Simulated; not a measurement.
# How long does CCSD(T) take for TiGe2Si7NH14Cl3?

TiGe2Si7NH14Cl3 has 28 atoms, and is taken here as neutral and with spin multiplicity 1. A run at the CCSD(T)/def2-SVP level (285 basis functions) finished in 23 s, on one NVIDIA H100 GPU and 11 threads of an AMD EPYC 7R13 (Zen 3). Every run below took under a minute.

Neighbour distances include: Ge–Ge 2.46 Å, Ti–Ge 3.20 Å, Ge–Si 2.39 to 2.40 Å, Ge–N 1.89 Å. Single points, run with an electronic-structure code. Each run used one NVIDIA H100 GPU and 11 threads of an AMD EPYC 7R13 (Zen 3).

| Method | Basis | Energy (hartree) | Dipole (D) | Wall time | Notes |
| --- | --- | --- | --- | --- | --- |
| LDA | def2-TZVPP | −8452.82017 | 3.48 | 5.1 s | also forces |
| PBE-D4 | def2-TZVPP | −8471.74046 | 3.32 | 5.2 s | also forces |
| B97M-V | def2-TZVPP | −8472.35083 | 3.14 | 8.3 s | also forces |
| r²SCAN-D4 | def2-TZVPP | −8473.88954 | 3.46 | 7.7 s | also forces |
| B3LYP-D4 | def2-TZVPP | −8474.56937 | 3.43 | 6.6 s | also forces |
| PBE0-D4 | def2-TZVPP | −8472.16238 | 3.44 | 6.5 s | also forces |
| ωB97M-V | def2-TZVPP | −8473.64175 | 3.43 | 11 s | also forces |
| PBE-QIDH | def2-TZVPP | −8470.48791 | – | 12 s |  |
| MP2 | def2-TZVPP | −8465.80221 | – | 6.8 s |  |
| CCSD(T) | def2-SVP (285 functions) | −8463.56944 | – | 23 s |  |

No ratio to PBE-D4/def2-TZVPP is drawn for the higher levels, because of different settings or a GPU on a shared host.

Each time is the wall time of a single run on a shared host, where other jobs can slow it. Other jobs may have used the GPU too. The program was a development build of December 2026, and later builds may differ in speed. Unless noted, its times include a search for a lower state from other starts. The results hold for the settings shown, and need not be converged.
